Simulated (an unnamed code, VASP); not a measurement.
# Timings for Al3BAs4: PBE, HSE06 and more

The system is a crystal of composition Al3BAs4. A run at the HSE06 level (8 atoms, 4×4×2 k mesh) took 91 s in the unnamed code, on 4 threads of an Arm Neoverse V2.

Cell: 8 atoms, space group P-4m2, edges of 3.835, 3.835 and 11.155 Å, angles of 90°, 20.50 Å³ per atom. Single points with forces, stress and bands on a path, computed with the unnamed code. Settings: no spin polarisation. Each one ran with 4 threads of an Arm Neoverse V2.

| Method | Basis | k mesh | Gap (eV) | Pressure (GPa) | Largest force (eV/Å) | Wall time | Notes |
| --- | --- | --- | --- | --- | --- | --- | --- |
| PBE | PAW, 420 eV | 6×6×2 | 0.91 | 1.9 | 0.154 | 12 s |  |
| r²SCAN | PAW, 500 eV | 6×6×2 | 1.21 | 0.0 | 0.000 | 11 s |  |
| HSE06 | PAW, 420 eV | 4×4×2 | 1.60 | 0.0 | 0.128 | 91 s |  |
| PBE0 | PAW, 420 eV | 4×4×2 | 2.28 | −0.1 | 0.121 | 95 s | also fields on a grid |

No ratio to PBE is drawn for r²SCAN, HSE06 or PBE0, since the runs differ in settings.

Starting cell: 8 atoms, space group P-4m2, edges of 3.863, 3.863 and 11.243 Å, angles of 90°, 20.97 Å³ per atom. Relaxation of cell and atoms, run with VASP 6.6.1. Settings: plane waves to 550 eV with PAW (Al, As, B); a 6×6×2 k mesh; no spin polarisation; r²SCAN. Result: relaxed volume 20.50 Å³/atom, gap 1.20 eV.

The HSE06 run was launched with `dft run input.yaml --threads 4 --pin off --max-ram 6451MiB --backend cpu --events-out ev --progress --plain --runs-dir out`.

Times are wall-clock times, each measured once on a shared host, where other jobs can slow it. The unnamed code was a development build of December 2026, and later builds may differ in speed. Gaps are read on the k mesh, which can miss the band edges. Results belong to these settings; their convergence is not shown here.
